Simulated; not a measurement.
# Timings for CH4BClFN: LDA, CCSD(T) and more

CH4BClFN (SMILES NB(Cl)CF) has 9 atoms, and is taken here as neutral and with spin multiplicity 1. A run at the CCSD(T)/def2-TZVPP level (222 basis functions) took 2.8 min, on 2 threads of an Arm Neoverse V1. Every run below took under five minutes.

Neighbour distances include: B–Cl 1.77 Å, C–F 1.38 Å, B–N 1.39 Å, B–C 1.58 Å. Single points, computed with an electronic-structure code. Each one ran with 2 threads of an Arm Neoverse V1.

| Method | Basis | Energy (hartree) | Correlation energy (hartree) | HOMO–LUMO gap (eV) | Dipole (D) | Wall time | Notes |
| --- | --- | --- | --- | --- | --- | --- | --- |
| LDA | def2-TZVPP (222 functions) | −677.13085 | – | 6.11 | – | 1.6 s |  |
| revPBE-D4 | def2-TZVPP (222 functions) | −680.21566 | – | 6.27 | – | 2.8 s |  |
| B97M-V | def2-TZVPP (222 functions) | −680.20087 | – | 7.05 | – | 14 s |  |
| r²SCAN-D4 | def2-TZVPP (222 functions) | −680.21186 | – | 6.90 | 4.00 | 7.0 s | also forces |
| BHLYP-D4 | def2-TZVPP (222 functions) | −680.25686 | – | 10.85 | – | 4.1 s |  |
| HSE06-D4 | def2-TZVPP (222 functions) | −679.94684 | – | 7.86 | – | 4.3 s |  |
| PBE0-D4 | def2-TZVPP (222 functions) | −679.96584 | – | 8.65 | – | 4.1 s |  |
| B2PLYP | def2-TZVPP (222 functions) | −680.06628 | – | – | – | 7.5 s | 9 frozen orbitals |
| MP2 | aug-pcseg-2 (326 functions) | −679.36566 | −0.90832 | – | – | 15 s | 9 frozen orbitals |
| RPA@PBE | def2-TZVPP (222 functions) | −679.87376 | −1.46190 | – | – | 7.0 s | 9 frozen orbitals |
| CCSD(T) | def2-TZVPP (222 functions) | −679.45444 | −0.98948 | – | – | 2.8 min | 9 frozen orbitals |

On like hardware and at like settings, B2PLYP/def2-TZVPP took about 4.6 times as long as LDA/def2-TZVPP, RPA@PBE/def2-TZVPP about 4.2 times and CCSD(T)/def2-TZVPP about 100 times. No ratio to LDA/def2-TZVPP is drawn for r²SCAN-D4/def2-TZVPP or MP2/aug-pcseg-2, since the runs differ in settings.

The CCSD(T)/def2-TZVPP run was launched with `dft run in.yaml --threads 2 --pin off --events-out ev --progress --plain --max-ram 4352MiB`.

Times are wall-clock times, each measured once on a shared host, where other jobs can slow it. The times of the program are those of a development build of December 2026. Unless noted, its times include a search for a lower state from other starts. Results belong to these settings; their convergence is not shown here.
